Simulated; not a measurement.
# What PBEsol and HSE06 cost for Ge63Se

The system is a supercell of composition Ge63Se with a charge of −1 per cell. A run at the HSE06 level (64 atoms, 1×1×1 shifted k mesh) needed 82 s, on one NVIDIA GB200 GPU and 8 threads of an Arm Neoverse V2. Every run below took under five minutes.

Cell: 64 atoms, edges of 11.351 Å, angles of 90°, 22.85 Å³ per atom. Single point with forces, populations and analysis of states, computed with an electronic-structure code. Settings: plane waves to 420 eV with PAW; a 1×1×1 shifted k mesh; spin-polarised; symmetry off. HSE06 took 82 s on one NVIDIA GB200 GPU and 8 threads of an Arm Neoverse V2. Result: largest force 0.109 eV/Å.

At one k point in this cell, the results of HSE06 may be off.

Starting cell: 64 atoms, edges of 11.351 Å, angles of 90°, 22.85 Å³ per atom. Its atoms' positions may differ from those above. Relaxation of the atoms, run with an electronic-structure code. Further output: populations. Settings: plane waves to 420 eV with PAW; a 1×1×1 shifted k mesh; spin-polarised; symmetry off. PBEsol took 6.3 s on one NVIDIA GB200 GPU and 8 threads of an Arm Neoverse V2. Result: gap 0.06 eV, net moment 0.93 μB.

The HSE06 run was launched with `dft run in.yaml --threads 8 --pin off --max-ram 118750MiB --runs-dir r --events-out ev --progress --plain --backend cuda --devices 0, --max-vram 170GiB`.

Times are wall-clock times, each measured once on a shared host, where other jobs can slow it. Other jobs may have used the GPU too. The times of the program are those of a development build of December 2026. With spin, its times can include a search for a lower state. Gaps lie between the cell's highest filled and lowest empty level on the k mesh. The results hold for the settings shown, and need not be converged.
